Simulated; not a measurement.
# How long does CCSD(T) take for CH5BFO?

CH5BFO (SMILES [OH2+]CBF) has 9 atoms, and is taken here with a charge of +1 and with spin multiplicity 1. A run at the CCSD(T)/def2-TZVP level (154 basis functions) needed 37 s, on 2 threads of an Intel Xeon at 2.5 GHz (Skylake/Cascade Lake). Every run below took under a minute.

Neighbour distances include: C–O 1.48 Å, B–F 1.30 Å, B–C 1.59 Å, O–H 0.98 to 0.99 Å. Single points, computed with an electronic-structure code. Each run used 2 threads of an Intel Xeon at 2.5 GHz (Skylake/Cascade Lake).
- r²SCAN-D4 (def2-SVP, 81 functions; no search from other starts): 1.6 s; energy −240.45428 hartree
- HF (STO-3G, 25 functions): 0.27 s; energy −236.40722 hartree

No ratio is drawn from the two times, since the runs differ in settings.

Another geometry was used too. Neighbour distances include: C–O 1.51 Å, B–F 1.32 Å, B–C 1.59 Å, O–H 0.98 to 0.99 Å. Single point, run with an electronic-structure code. Settings: def2-TZVP (154 functions). CCSD(T) (4 frozen orbitals) took 37 s on 2 threads of an Intel Xeon at 2.5 GHz (Skylake/Cascade Lake). Result: energy −240.42454 hartree, correlation energy −0.79173 hartree.

The CCSD(T)/def2-TZVP run was launched with `dft run input.yaml --threads 2 --pin off --max-ram 4350MiB --events-out events.jsonl --progress --plain --runs-dir runs`.

Each time is the wall time of a single run on a host shared with other jobs, which makes it rough. The program was a development build of December 2026, and later builds may differ in speed. Unless noted, its times include a search for a lower state from other starts. The results hold for the settings shown, and need not be converged.
